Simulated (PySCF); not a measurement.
# Timings for SmH8O4: HF and TPSS

SmH8O4 has 13 atoms, and is taken here with a charge of +2 and with spin multiplicity 1. A run at the TPSS level (127 basis functions) finished in 13 s in PySCF, on 2 threads of an Arm Neoverse V2, building on an earlier run. Every run below took under a minute.

Neighbour distances: Sm–O 2.53 Å, O–H 0.97 Å. Single points with forces, computed with PySCF 2.14.0. Settings: Sm lcecp-0-SVP with ECP52, O def2-SVP, H def2-SVP (127 functions); density fitting; 6 f electrons in the core, outside the multiplicity; started from an earlier run. Each one ran with 2 threads of an Arm Neoverse V2.

| Method | Energy (hartree) | HOMO–LUMO gap (eV) | Wall time |
| --- | --- | --- | --- |
| TPSS | −333.96202 | 7.36 | 13 s |
| HF | −332.02845 | 16.88 | 3.4 s |

No ratio is drawn from the two times, because of a start from an earlier run.

The TPSS run was launched with `OMP_NUM_THREADS=2 python run.py`.

Each time is the wall time of a single run on a shared host, where other jobs can slow it. The results hold for the settings shown, and need not be converged.
